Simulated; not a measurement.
# The cost of calculations on CsMnTe2

The system is a crystal of composition CsMnTe2. A run at the r²SCAN level (4 atoms, 8×8×8 k mesh) took 4.6 min, on 2 threads of an Arm Neoverse N1. Every run below took under five minutes.

Cell: 4 atoms, space group I-4m2, edges of 4.503, 4.503 and 8.171 Å, angles of 106°, 106° and 90°, 38.15 Å³ per atom. Single points with forces, stress, Bader charges, populations and fields on a grid, run with an electronic-structure code. Settings: plane waves to 500 eV with PAW; an 8×8×8 k mesh; spin-polarised. Each one ran with 2 threads of an Arm Neoverse N1.

| Method | Gap (eV) | Pressure (GPa) | Largest force (eV/Å) | Net moment (μB) | Wall time |
| --- | --- | --- | --- | --- | --- |
| PBE | none | −0.1 | 0.035 | 4.00 | 2.3 min |
| r²SCAN | none | 0.2 | 0.262 | 4.00 | 4.6 min |

No ratio is drawn from the two times, since the runs differ in settings.

The r²SCAN run was launched with `dft run input.yaml --threads 2 --pin off --max-ram 4096MiB --backend cpu --events-out ev --progress --plain --runs-dir out`.

Each time is the wall time of a single run on a host shared with other jobs, which makes it rough. The program was a development build of December 2026, and later builds may differ in speed. With spin, its times can include a search for a lower state. The results hold for the settings shown, and need not be converged.
